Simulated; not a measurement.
# What PBE and CCSD(T) cost for CH2AlF2

CH2AlF2 has 6 atoms, and is taken here with a charge of +1 and with spin multiplicity 1. A run at the CCSD(T)/def2-TZVPP level (163 basis functions) needed 31 s, on 2 threads of an Arm Neoverse V1. Every run below took under a minute.

Neighbour distances: Al–F 1.60 to 1.77 Å, Al–C 1.89 Å, C–F 1.65 Å, C–H 1.09 Å. Single points, run with an electronic-structure code. Settings: def2-TZVPP (163 functions). Each one ran with 2 threads of an Arm Neoverse V1.
- PBE-D4: 1.6 s; energy −480.90943 hartree
- r²SCAN-D4: 3.2 s; energy −481.15519 hartree
- B3LYP-D4: 2.2 s; energy −481.31298 hartree
- PBE0-D4: 2.4 s; energy −480.93084 hartree, HOMO–LUMO gap 7.91 eV
- ωB97M-V: 7.5 s; energy −481.20676 hartree
- CCSD(T) (8 frozen orbitals): 31 s; energy −480.46865 hartree, correlation energy −0.75501 hartree

With matching settings and hardware, r²SCAN-D4 took about 2.0 times as long as PBE-D4, ωB97M-V about 4.8 times and CCSD(T) about 20 times.

The CCSD(T) run was launched with `dft run in.yaml --threads 2 --pin off --events-out ev --progress --plain --max-ram 4352MiB`.

Times are wall-clock times, each measured once on a host shared with other jobs, which makes it rough. The times of the program are those of a development build of December 2026. Unless noted, its times include a search for a lower state from other starts. The results hold for the settings shown, and need not be converged.
